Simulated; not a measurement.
# What LDA and CCSD(T) cost for BSi2H6Cl

BSi2H6Cl has 10 atoms, and is taken here as neutral and with spin multiplicity 1. A run at the CCSD(T)/def2-TZVPP level (241 basis functions) needed 6.9 min, on 2 threads of an Arm Neoverse V1.

Neighbour distances include: Si–Cl 2.14 Å, Si–Si 2.32 Å, B–Cl 2.28 Å, B–Si 2.03 Å. Single points, computed with an electronic-structure code. Each run used 2 threads of an Arm Neoverse V1.

| Method | Basis | Energy (hartree) | Correlation energy (hartree) | HOMO–LUMO gap (eV) | Dipole (D) | Wall time | Notes |
| --- | --- | --- | --- | --- | --- | --- | --- |
| LDA | def2-TZVPP (241 functions) | −1063.54065 | – | 4.18 | – | 2.2 s |  |
| revPBE-D4 | def2-TZVPP (241 functions) | −1067.49668 | – | 4.39 | – | 3.6 s |  |
| B97M-V | def2-TZVPP (241 functions) | −1067.42961 | – | 4.87 | – | 18 s |  |
| r²SCAN-D4 | def2-TZVPP (241 functions) | −1067.58209 | – | 4.87 | 1.74 | 9.0 s | also forces |
| HSE06-D4 | def2-TZVPP (241 functions) | −1067.23286 | – | 5.55 | – | 6.0 s |  |
| PBE0-D4 | def2-TZVPP (241 functions) | −1067.25690 | – | 6.32 | – | 5.5 s |  |
| r²SCANh-D4 | def2-TZVPP (241 functions) | −1067.57779 | – | 5.58 | – | 9.0 s |  |
| B2PLYP | def2-TZVPP (241 functions) | −1067.27569 | – | – | – | 9.0 s | 16 frozen orbitals |
| MP2 | def2-QZVPP (447 functions) | −1066.20979 | −0.59663 | – | – | 32 s | 16 frozen orbitals |
| RPA@PBE | def2-TZVPP (241 functions) | −1066.54961 | −1.02605 | – | – | 7.5 s | 16 frozen orbitals |
| CCSD(T) | def2-TZVPP (241 functions) | −1066.22492 | −0.64341 | – | – | 6.9 min | 16 frozen orbitals |

At the same numerical settings on the same kind of machine, B2PLYP/def2-TZVPP took about 4.2 times as long as LDA/def2-TZVPP, RPA@PBE/def2-TZVPP about 3.5 times and CCSD(T)/def2-TZVPP about 190 times. No ratio to LDA/def2-TZVPP is drawn for r²SCAN-D4/def2-TZVPP or MP2/def2-QZVPP, since the runs differ in settings.

The CCSD(T)/def2-TZVPP run was launched with `dft run in.yaml --threads 2 --pin off --events-out ev --progress --plain --max-ram 4352MiB`.

Times are wall-clock times, each measured once on a host shared with other jobs, which makes it rough. The times of the program are those of a development build of December 2026. Unless noted, its times include a search for a lower state from other starts. The results hold for the settings shown, and need not be converged.
